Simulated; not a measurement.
# The cost of calculations on C4H2N

C4H2N has 7 atoms, and is taken here with a charge of +1 and with spin multiplicity 3, which need not be its ground state. A run at the MP2/def2-QZVPP level (340 basis functions) needed 40 s, on 4 threads of an AMD EPYC 7R13 (Zen 3).

Neighbour distances: C–N 1.19 Å, C–C 1.28 to 1.31 Å, C–H 1.09 Å. Single points, run with an electronic-structure code. Settings: unrestricted. Hardware for each run: 4 threads of an AMD EPYC 7R13 (Zen 3).

| Method | Basis | Energy (hartree) | Correlation energy (hartree) | Wall time | Notes |
| --- | --- | --- | --- | --- | --- |
| LDA | def2-TZVPP | −206.07995 | – | 1.8 s |  |
| PBE-D4 | def2-TZVPP | −207.70117 | – | 2.5 s |  |
| r²SCAN-D4 | def2-TZVPP | −207.83562 | – | 4.1 s |  |
| B3LYP-D4 | def2-TZVPP | −207.95980 | – | 3.2 s |  |
| PBE0-D4 | def2-SVP (80 functions) | −207.46388 | – | 1.0 s |  |
| ωB97M-V | def2-TZVPP | −207.86721 | – | 7.2 s |  |
| B2PLYP | def2-TZVPP | −207.76703 | – | 4.0 s | 5 frozen orbitals |
| MP2 | def2-QZVPP (340 functions) | −207.42970 | −0.69893 | 40 s | 5 frozen orbitals |
| CCSD(T) | def2-TZVPP | −207.48360 | −0.76086 | 96 s | 5 frozen orbitals |

No ratio to PBE-D4/def2-TZVPP is drawn for the higher levels, because of different settings or searches for a lower state. ⟨S²⟩ of the unrestricted determinant reaches 2.57, against 2.00 for a pure spin state. The T1 diagnostic reaches 0.050, so coupled cluster is less dependable here than usual.

The MP2/def2-QZVPP run was launched with `dft run input.yaml --threads 4 --pin off --max-ram 10240MiB --backend cpu --events-out ev --progress --plain --runs-dir out`.

Times are wall-clock times, each measured once on a host shared with other jobs, which makes it rough. The times of the program are those of a development build of December 2026. Unless noted, its times include a search for a lower state from other starts. The results hold for the settings shown, and need not be converged.
